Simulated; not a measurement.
# Ti2Cl at 7 levels of theory: results, times and hardware

Ti2Cl has 3 atoms, and is taken here as neutral and with spin multiplicity 2. A run at the RPA@PBE/def2-TZVP level (127 basis functions) took 21 s, on 4 threads of an Arm Neoverse V1, building on an earlier run. Every run below took under five minutes.

Neighbour distances: Ti–Ti 2.72 Å, Ti–Cl 2.25 Å. Single points, computed with an electronic-structure code. Settings: def2-TZVP (127 functions); unrestricted; no search from other starts; started from an earlier run. Each run used 4 threads of an Arm Neoverse V1.

| Method | Energy (hartree) | Correlation energy (hartree) | Dipole (D) | Wall time | Notes |
| --- | --- | --- | --- | --- | --- |
| PBE-D4 | −2158.42520 | – | – | 11 s |  |
| r²SCAN-D4 | −2158.96512 | – | 4.59 | 40 s | also forces |
| HF | −2156.36675 | – | – | 9.5 s |  |
| r²SCAN0-D4 | −2158.91897 | – | – | 82 s |  |
| r²SCANh-D4 | −2158.94501 | – | – | 45 s |  |
| ωB97X-V | −2158.71549 | – | – | 2.0 min |  |
| RPA@PBE | −2157.50570 | −1.30227 | – | 21 s | 15 frozen orbitals |

No ratio to PBE-D4 is drawn for the higher levels, because of different settings or a start from an earlier run. ⟨S²⟩ of the unrestricted determinant reaches 3.22, against 0.75 for a pure spin state.

The RPA@PBE run was launched with `dft run in.yaml --threads 4 --pin off --events-out ev --progress --plain --max-ram 3916MiB`.

Times are wall-clock times, each measured once on a shared host, where other jobs can slow it. The times of the program are those of a development build of December 2026. Results belong to these settings; their convergence is not shown here.
